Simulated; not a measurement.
Ga64CAs64: results and run times by method

The system is a supercell of composition Ga64CAs64 with a charge of −1 per cell. A run at the HSE06 level (129 atoms, 1×1×1 k mesh) took 4.2 min, on one NVIDIA H100 GPU and 4 threads of an AMD EPYC 7R13 (Zen 3), building on an earlier run. Every run below took under five minutes.

Cell: 129 atoms, edges of 16.023 Å, angles of 60°, 22.55 Å³ per atom. Single points with forces, computed with an electronic-structure code. Settings: spin-polarised; total moment held. Each one ran with one NVIDIA H100 GPU and 4 threads of an AMD EPYC 7R13 (Zen 3).

Method  Basis                         k mesh         Gap (eV)  Largest force (eV/Å)  Net moment (μB)  Wall time  Notes
PBE     PAW (an earlier set), 420 eV  1×1×1          0.38      0.323                 1.00             8.6 s      started from an earlier run
r²SCAN  PAW (an earlier set), 500 eV  2×2×2 shifted  0.88      0.324                 1.00             64 s
HSE06   PAW (an earlier set), 420 eV  1×1×1          –         0.279                 –                4.2 min    started from an earlier run; also populations, field gradients and analysis of states

No ratio to PBE is drawn for r²SCAN or HSE06, since the runs differ in settings. At one k point in this cell, the results of HSE06 may be off.

Each time is the wall time of a single run on a host shared with other jobs, which makes it rough. Other jobs may have used the GPU too. The times of the program are those of a development build of December 2026. With spin, its times can include a search for a lower state. Gaps lie between the cell's highest filled and lowest empty level on the k mesh. The results hold for the settings shown, and need not be converged.
